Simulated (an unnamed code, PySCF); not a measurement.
# The cost of calculations on SiCl2

SiCl2 has 3 atoms, and is taken here with a charge of −1 and with spin multiplicity 2.

Neighbour distances: Si–Cl 2.24 Å. Single points, run with the unnamed code. Settings: def2-TZVPP (126 functions); unrestricted. Hardware for each run: 1 thread of an Arm Neoverse V1.

| Method | Energy (hartree) | Correlation energy (hartree) | Wall time | Notes |
| --- | --- | --- | --- | --- |
| BLYP | −1210.03300 | – | 3.9 s |  |
| PBE | −1209.51684 | – | 3.9 s |  |
| r²SCAN | −1209.95131 | – | 10 s |  |
| HF | −1208.06493 | – | 3.9 s |  |
| B3LYP | −1210.08704 | – | 5.7 s |  |
| PBE0-D4 | −1209.61780 | – | 6.0 s |  |
| ωB97M-V | −1209.97409 | – | 19 s |  |
| B2PLYP | −1209.65586 | – | 8.7 s | 15 frozen orbitals |
| MP2 | −1208.54013 | −0.47520 | 3.3 s | 15 frozen orbitals |
| RPA@PBE | −1208.83136 | −0.80505 | 6.3 s | 15 frozen orbitals |
| CCSD(T) | −1208.60615 | −0.54122 | 20 s | 15 frozen orbitals |

No ratio to PBE is drawn for the higher levels, because of different settings or searches for a lower state. MP2 gives 88 % of the correlation energy of CCSD(T).

Another geometry was used too. Neighbour distances: Si–Cl 2.22 Å. Single points, computed with PySCF 2.14.0. Settings: def2-TZVPPD (150 functions); unrestricted; density fitting. Each one ran with 1 thread of an Intel Xeon 6975P-C (Granite Rapids).

| Method | Energy (hartree) | Correlation energy (hartree) | Notes |
| --- | --- | --- | --- |
| PBE-D4 | −1209.52775 | – |  |
| r²SCAN-D4 | −1209.95735 | – |  |
| ωB97M-V | −1209.98114 | – |  |
| PBE-QIDH | −1209.36326 | – | 15 frozen orbitals |
| MP2 | −1208.55001 | −0.48084 | 15 frozen orbitals |
| CCSD(T) | −1208.61760 | −0.54842 | 15 frozen orbitals |

The highest filled level lies above zero in at least one run, where the extra charge is then held only by the finite basis. MP2 gives 88 % of the correlation energy of CCSD(T).

The CCSD(T)/def2-TZVPPD run was launched with `python input.py`.

Each time is the wall time of a single run on a shared host, where other jobs can slow it. The unnamed code was a development build of December 2026, and later builds may differ in speed. Unless noted, its times include a search for a lower state from other starts. The results hold for the settings shown, and need not be converged.
